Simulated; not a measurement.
# What HF and r²SCAN cost for C2HO

C2HO has 4 atoms, and is taken here with a charge of +1 and with spin multiplicity 1. A run at the r²SCAN-D4/def2-SVP level (47 basis functions) took 0.97 s, on 1 thread of an Arm Neoverse V1.

Neighbour distances: C–O 1.09 Å, C–H 1.16 Å. No bond of normal length joins C and CHO, which come within 1.77 Å. Single points, computed with an electronic-structure code. Hardware for each run: 1 thread of an Arm Neoverse V1.
- r²SCAN-D4 (def2-SVP, 47 functions; no search from other starts): 0.97 s; energy −151.14681 hartree
- HF (STO-3G, 16 functions): 0.06 s; energy −148.65504 hartree

No ratio is drawn from the two times, since the runs differ in settings.

The r²SCAN-D4/def2-SVP run was launched with `dft run input.yaml --threads 1 --pin off --max-ram 2610MiB --events-out events.jsonl --progress --plain --runs-dir runs`.

Each time is the wall time of a single run on a shared host, where other jobs can slow it. The program was a development build of December 2026, and later builds may differ in speed. Unless noted, its times include a search for a lower state from other starts. Results belong to these settings; their convergence is not shown here.
